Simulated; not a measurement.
# C2H5OSi: results and run times by method

C2H5OSi has 9 atoms, and is taken here with a charge of +1 and with spin multiplicity 1. A run at the CCSD(T)/def2-TZVPP level (205 basis functions) took 63 s, on 2 threads of an Arm Neoverse V1. Every run below took under five minutes.

Neighbour distances: Si–O 1.49 Å, Si–C 1.85 Å, C–C 1.53 Å, C–H 1.09 to 1.10 Å. Single points, run with an electronic-structure code. Settings: def2-TZVPP (205 functions). Each one ran with 2 threads of an Arm Neoverse V1.

| Method | Energy (hartree) | Correlation energy (hartree) | HOMO–LUMO gap (eV) | Wall time | Notes |
| --- | --- | --- | --- | --- | --- |
| PBE-D4 | −443.36634 | – | – | 2.4 s |  |
| r²SCAN-D4 | −443.58079 | – | – | 4.8 s |  |
| B3LYP-D4 | −443.72439 | – | – | 2.9 s |  |
| PBE0-D4 | −443.39237 | – | 7.18 | 3.3 s |  |
| ωB97M-V | −443.60741 | – | – | 9.5 s |  |
| CCSD(T) | −442.94306 | −0.73760 | – | 63 s | 8 frozen orbitals |

On like hardware and at like settings, r²SCAN-D4 took about 2.0 times as long as PBE-D4, ωB97M-V about 3.9 times and CCSD(T) about 26 times.

The CCSD(T) run was launched with `dft run in.yaml --threads 2 --pin off --events-out ev --progress --plain --max-ram 4352MiB`.

Times are wall-clock times, each measured once on a shared host, where other jobs can slow it. The times of the program are those of a development build of December 2026. Unless noted, its times include a search for a lower state from other starts. The results hold for the settings shown, and need not be converged.
